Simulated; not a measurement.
# What PBE and CCSD(T) cost for CH2BrClOSi

CH2BrClOSi (SMILES ClC1(Br)O[SiH2]1) has 7 atoms, and is taken here as neutral and with spin multiplicity 3, which need not be its ground state. A run at the CCSD(T)/cc-pVDZ level (101 basis functions) took 4.4 min, on 1 thread of an Arm Neoverse V1. Every run below took under five minutes.

Neighbour distances include: C–Br 1.93 Å, C–Cl 1.75 Å, Si–O 1.69 Å, Si–C 1.81 Å. Single points, run with an electronic-structure code. Settings: unrestricted. Each one ran with 1 thread of an Arm Neoverse V1.

| Method | Basis | Energy (hartree) | Correlation energy (hartree) | Wall time | Notes |
| --- | --- | --- | --- | --- | --- |
| BLYP | cc-pVDZ (101 functions) | −3438.16631 | – | 29 s |  |
| PBE | cc-pVDZ (101 functions) | −3437.33538 | – | 30 s |  |
| r²SCAN | cc-pVDZ (101 functions) | −3438.05289 | – | 66 s |  |
| HF | cc-pVDZ (101 functions) | −3434.50089 | – | 28 s |  |
| B3LYP | 6-31G* (107 functions) | −3437.91310 | – | 36 s |  |
| PBE0 | cc-pVDZ (101 functions) | −3437.47451 | – | 45 s |  |
| MP2 | cc-pVDZ (101 functions) | −3435.17356 | −0.67267 | 33 s | 21 frozen orbitals |
| CCSD(T) | cc-pVDZ (101 functions) | −3435.23822 | −0.73733 | 4.4 min | 21 frozen orbitals |

No ratio to PBE/cc-pVDZ is drawn for the higher levels, because of different settings or searches for a lower state. MP2/cc-pVDZ gives 91 % of the correlation energy of CCSD(T)/cc-pVDZ.

The CCSD(T)/cc-pVDZ run was launched with `dft run input.yaml --threads 1 --pin off --max-ram 2610MiB --events-out events.jsonl --progress --plain --runs-dir runs`.

Times are wall-clock times, each measured once on a host shared with other jobs, which makes it rough. The program was a development build of December 2026, and later builds may differ in speed. Unless noted, its times include a search for a lower state from other starts. The results hold for the settings shown, and need not be converged.
